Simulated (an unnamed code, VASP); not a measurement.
# The cost of calculations on Cu2ZnSnSe4

The system is a crystal of composition Cu2ZnSnSe4. A run at the HSE06 level (8 atoms, 4×4×4 k mesh) took 1.8 min in the unnamed code, on one NVIDIA H100 GPU and 2 threads of an AMD EPYC 7R13 (Zen 3).

Cell: 8 atoms, space group I-4, edges of 6.974 Å, angles of 131.8°, 131.8° and 70.6°, 23.11 Å³ per atom. Single points with forces, stress and bands on a path, computed with the unnamed code. Settings: no spin polarisation.

| Method | Basis | k mesh | Gap (eV) | Pressure (GPa) | Largest force (eV/Å) | Wall time | Hardware | Notes |
| --- | --- | --- | --- | --- | --- | --- | --- | --- |
| PBE | PAW, 420 eV | 6×6×6 | 0.04 | 2.2 | 0.165 | 43 s | 2 threads, AMD EPYC 7R13 (Zen 3) |  |
| r²SCAN | PAW, 500 eV | 6×6×6 | 0.08 | 0.0 | 0.003 | 49 s | 2 threads, AMD EPYC 7R13 (Zen 3) |  |
| HSE06 | PAW, 420 eV | 4×4×4 | 0.78 | 0.6 | 0.343 | 1.8 min | 1 × NVIDIA H100 + 2 threads, AMD EPYC 7R13 (Zen 3) |  |
| PBE0 | PAW, 420 eV | 4×4×4 | 1.39 | 0.4 | 0.369 | 4.9 min | 4 threads, Intel Xeon Platinum 8488C (Sapphire Rapids) | also fields on a grid |

No ratio to PBE is drawn for r²SCAN, HSE06 or PBE0, since the runs differ in hardware or settings.

Starting cell: 8 atoms, space group I-4, edges of 7.057 Å, angles of 131.8°, 131.8° and 70.6°, 23.93 Å³ per atom. Relaxations of cell and atoms, computed with VASP 6.6.1. Settings: a 6×6×6 k mesh; no spin polarisation.

| Method | Basis | Relaxed volume (Å³/atom) | Gap (eV) |
| --- | --- | --- | --- |
| PBEsol | PAW (Cu, Se, Sn_d, Zn), 600 eV | 22.72 | 0.02 |
| r²SCAN | PAW (Cu, Se, Sn_d, Zn), 660 eV | 23.11 | 0.09 |

Each step of the r²SCAN (VASP) run was launched with `mpirun -np 4 vasp_std > vasp.out`.

Times are wall-clock times, each measured once on a host shared with other jobs, which makes it rough. Other jobs may have used the GPU too. The unnamed code was a development build of December 2026, and later builds may differ in speed. Gaps are read on the k mesh, which can miss the band edges. Results belong to these settings; their convergence is not shown here.
